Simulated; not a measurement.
# CClCuO at 3 levels of theory: results, times and hardware

CClCuO has 4 atoms, and is taken here as neutral and with spin multiplicity 1. A run at the CCSD(T)/def2-TZVP level (144 basis functions) finished in 58 s, on 1 thread of an AMD EPYC (Zen 3). Every run below took under a minute.

Neighbour distances: Cu–Cl 2.08 Å, Cu–O 1.95 Å, C–O 1.14 Å. Single points, run with an electronic-structure code. Hardware for each run: 1 thread of an AMD EPYC (Zen 3).
- PBE0 (def2-TZVPD, 171 functions; also forces): 26 s; energy −2213.62576 hartree, HOMO–LUMO gap 4.83 eV, dipole 6.15 D
- CCSD(T) (def2-TZVP, 144 functions; 12 frozen orbitals): 58 s; energy −2212.46693 hartree, correlation energy −1.18636 hartree

No cost ratio is given, since the runs differ in settings.

Another geometry was used too. Neighbour distances: Cu–Cl 1.98 Å, Cu–O 1.68 Å, C–O 1.14 Å. Single point, run with an electronic-structure code. Settings: def2-SVP (77 functions); no search from other starts. r²SCAN-D4 took 5.7 s on 1 thread of an AMD EPYC (Zen 3). Result: energy −2213.49989 hartree.

The CCSD(T)/def2-TZVP run was launched with `dft run input.yaml --threads 1 --pin off --max-ram 2610MiB --events-out events.jsonl --progress --plain --runs-dir runs`.

Each time is the wall time of a single run on a host shared with other jobs, which makes it rough. The program was a development build of December 2026, and later builds may differ in speed. Unless noted, its times include a search for a lower state from other starts. Results belong to these settings; their convergence is not shown here.
